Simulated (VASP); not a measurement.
# Sr3Sc: results and run times by method

The system is a crystal of composition Sr3Sc. A run at the r²SCAN level (4 atoms, 11×11×11 k mesh) took 61 min in VASP, with 1 MPI rank on an AMD EPYC (Zen 5).

Cell: 4 atoms, space group I4/mmm, edges of 6.997 Å, angles of 133.2°, 133.2° and 68.4°, 44.76 Å³ per atom. Single points with forces and stress, run with VASP 6.6.1. Settings: no spin polarisation. Each run used 1 MPI rank on an AMD EPYC (Zen 5).

| Method | Basis | k mesh | Gap (eV) | Pressure (GPa) | Wall time |
| --- | --- | --- | --- | --- | --- |
| PBE | PAW (Sc_sv, Sr_sv), 520 eV | 10×10×10 | none | 0.0 | 53 min |
| PBEsol | PAW (Sc_sv, Sr_sv), 500 eV | 6×6×6 | none | −0.9 | 3.3 min |
| r²SCAN | PAW (Sc_sv, Sr_sv), 550 eV | 11×11×11 | none | 0.5 | 61 min |

No ratio to PBE is drawn for r²SCAN, since the runs differ in settings. The time of r²SCAN includes a first step with PBE, which took 15 min.

Each step of the r²SCAN run was launched with `mpirun -np 1 vasp_std > vasp.out`.

Each time is the wall time of a single run on a host shared with other jobs, which makes it rough. Results belong to these settings; their convergence is not shown here.
